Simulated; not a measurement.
# AuGe2: results and run times by method

AuGe2 has 3 atoms, and is taken here with a charge of +1 and with spin multiplicity 3, which need not be its ground state. A run at the RPA@PBE/def2-TZVP level (136 basis functions) took 4.3 s, on 4 threads of an Arm Neoverse V1, building on an earlier run. Every run below took under a minute.

Neighbour distances: Au–Ge 2.50 Å, Ge–Ge 2.49 Å. Single points, computed with an electronic-structure code. Settings: def2-TZVP (136 functions); unrestricted; no search from other starts; core potential; started from an earlier run. Hardware for each run: 4 threads of an Arm Neoverse V1.

| Method | Energy (hartree) | Correlation energy (hartree) | Wall time | Notes |
| --- | --- | --- | --- | --- |
| PBE-D4 | −4288.92658 | – | 2.6 s |  |
| revPBE-D4 | −4289.28407 | – | 3.0 s |  |
| B97M-V | −4288.69140 | – | 12 s |  |
| r²SCAN-D4 | −4289.53539 | – | 7.0 s |  |
| LC-ωPBE | −4288.91387 | – | 4.2 s |  |
| PBE0-D4 | −4288.96917 | – | 4.5 s |  |
| ωB97M-V | −4289.17145 | – | 16 s |  |
| RPA@PBE | −4286.41673 | −1.19369 | 4.3 s | 18 frozen orbitals |

No ratio to PBE-D4 is drawn for the higher levels, because of a start from an earlier run.

The RPA@PBE run was launched with `dft run in.yaml --threads 4 --pin off --events-out ev --progress --plain --max-ram 3916MiB`.

Times are wall-clock times, each measured once on a shared host, where other jobs can slow it. The times of the program are those of a development build of December 2026. Results belong to these settings; their convergence is not shown here.
